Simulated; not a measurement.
What r²SCAN and CCSD(T) cost for ZnSiNH5

ZnSiNH5 (SMILES [SiH3][NH][ZnH]) has 8 atoms, and is taken here as neutral and with spin multiplicity 1. A run at the CCSD(T)/def2-TZVP level (146 basis functions) took 86 s, on 2 threads of an AMD EPYC (Zen 3). Every run below took under five minutes.

Neighbour distances include: Zn–N 1.83 Å, Si–N 1.72 Å, Zn–H 1.53 Å, Si–H 1.50 Å. Single points, run with an electronic-structure code. Hardware for each run: 2 threads of an AMD EPYC (Zen 3).

Method   Basis                       Energy (hartree)  Correlation energy (hartree)  HOMO–LUMO gap (eV)  Dipole (D)  Wall time  Notes
PBE0     def2-TZVPD (176 functions)  −2126.25308       –                             6.55                1.38        17 s       also forces
CCSD(T)  def2-TZVP (146 functions)   −2125.13109       −0.98699                      –                   –           86 s       11 frozen orbitals

No ratio is drawn from the two times, since the runs differ in settings.

Another geometry was used too. Neighbour distances include: Zn–N 1.84 Å, Si–N 1.72 Å, Zn–H 1.48 Å, Si–H 1.47 Å. Single point, computed with an electronic-structure code. Settings: def2-SVP (88 functions); no search from other starts. r²SCAN-D4 took 4.8 s on 2 threads of an AMD EPYC (Zen 3). Result: energy −2126.18707 hartree.

The CCSD(T)/def2-TZVP run was launched with:
    dft run input.yaml --threads 2 --pin off --max-ram 4350MiB --events-out events.jsonl --progress --plain --runs-dir runs

Each time is the wall time of a single run on a shared host, where other jobs can slow it. The times of the program are those of a development build of December 2026. Unless noted, its times include a search for a lower state from other starts. Results belong to these settings; their convergence is not shown here.
